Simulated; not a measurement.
# SnSiNH2F at 2 levels of theory: results, times and hardware

SnSiNH2F has 6 atoms, and is taken here as neutral and with spin multiplicity 1. A run at the r²SCAN-D4/def2-SVP level (82 basis functions) finished in 1.3 s, on 2 threads of an AMD EPYC 7R43 (Zen 3).

Neighbour distances include: Sn–N 2.09 Å, Si–F 1.66 Å, Si–N 1.70 Å, Sn–H 1.88 Å. Single points, computed with an electronic-structure code. Each one ran with 2 threads of an AMD EPYC 7R43 (Zen 3).
- r²SCAN-D4 (def2-SVP, 82 functions; no search from other starts; core potential): 1.3 s; energy −659.40285 hartree, HOMO–LUMO gap 2.54 eV
- HF (STO-3G, 48 functions): 0.41 s; energy −6401.82317 hartree

No cost ratio is given, since the runs differ in settings.

The r²SCAN-D4/def2-SVP run was launched with `dft run input.yaml --threads 2 --pin off --max-ram 4350MiB --events-out events.jsonl --progress --plain --runs-dir runs`.

Times are wall-clock times, each measured once on a host shared with other jobs, which makes it rough. The times of the program are those of a development build of December 2026. Unless noted, its times include a search for a lower state from other starts. Results belong to these settings; their convergence is not shown here.
